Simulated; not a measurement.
# Timings for BSiH3OCl: PBE, CCSD(T) and more

BSiH3OCl has 7 atoms, and is taken here with a charge of +1 and with spin multiplicity 1. A run at the CCSD(T)/def2-TZVPP level (188 basis functions) needed 38 s, on 2 threads of an Intel Xeon Platinum 8259CL (Cascade Lake). Every run below took under a minute.

Neighbour distances include: Si–Cl 2.02 Å, Si–O 1.88 Å, B–Si 1.96 Å, O–H 0.97 Å. Single points, run with an electronic-structure code. Settings: def2-TZVPP (188 functions). Each one ran with 2 threads of an Intel Xeon Platinum 8259CL (Cascade Lake).

| Method | Energy (hartree) | Correlation energy (hartree) | HOMO–LUMO gap (eV) | Wall time | Notes |
| --- | --- | --- | --- | --- | --- |
| PBE-D4 | −850.85105 | – | – | 2.6 s |  |
| r²SCAN-D4 | −851.19003 | – | – | 3.9 s |  |
| B3LYP-D4 | −851.35222 | – | – | 2.8 s |  |
| PBE0-D4 | −850.91510 | – | 3.12 | 3.1 s |  |
| ωB97M-V | −851.22347 | – | – | 8.5 s |  |
| CCSD(T) | −850.17459 | −0.69274 | – | 38 s | 12 frozen orbitals |

At the same numerical settings on the same kind of machine, r²SCAN-D4 took about 1.5 times as long as PBE-D4, ωB97M-V about 3.3 times and CCSD(T) about 15 times.

The CCSD(T) run was launched with `dft run in.yaml --threads 2 --pin off --events-out ev --progress --plain --max-ram 4352MiB`.

Times are wall-clock times, each measured once on a shared host, where other jobs can slow it. The program was a development build of December 2026, and later builds may differ in speed. Unless noted, its times include a search for a lower state from other starts. The results hold for the settings shown, and need not be converged.
